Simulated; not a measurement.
# C3H7LiSn at 2 levels of theory: results, times and hardware

C3H7LiSn has 12 atoms, and is taken here as neutral and with spin multiplicity 3, which need not be its ground state. A run at the PBE0/def2-TZVPD level (247 basis functions) needed 55 s, on 2 threads of an Arm Neoverse V1.

Neighbour distances include: Sn–C 2.31 Å, Li–Sn 2.57 Å, C–C 1.36 to 1.51 Å, Li–C 2.18 to 2.44 Å. Single point, computed with an electronic-structure code. Settings: def2-TZVPD (247 functions); unrestricted; core potential. PBE0 took 55 s on 2 threads of an Arm Neoverse V1. Result: energy −340.08465 hartree.

Another geometry was used too. Neighbour distances include: Sn–C 2.29 Å, Li–Sn 2.57 Å, C–C 1.35 to 1.50 Å, Li–C 2.19 to 2.46 Å. Single point, computed with an electronic-structure code. Settings: def2-SVP (112 functions); unrestricted; no search from other starts; core potential. r²SCAN-D4 took 7.2 s on 2 threads of an Arm Neoverse V1. Result: energy −340.11173 hartree.

The PBE0/def2-TZVPD run was launched with `dft run input.yaml --threads 2 --pin off --max-ram 4350MiB --events-out events.jsonl --progress --plain --runs-dir runs`.

Each time is the wall time of a single run on a host shared with other jobs, which makes it rough. The times of the program are those of a development build of December 2026. Unless noted, its times include a search for a lower state from other starts. Results belong to these settings; their convergence is not shown here.
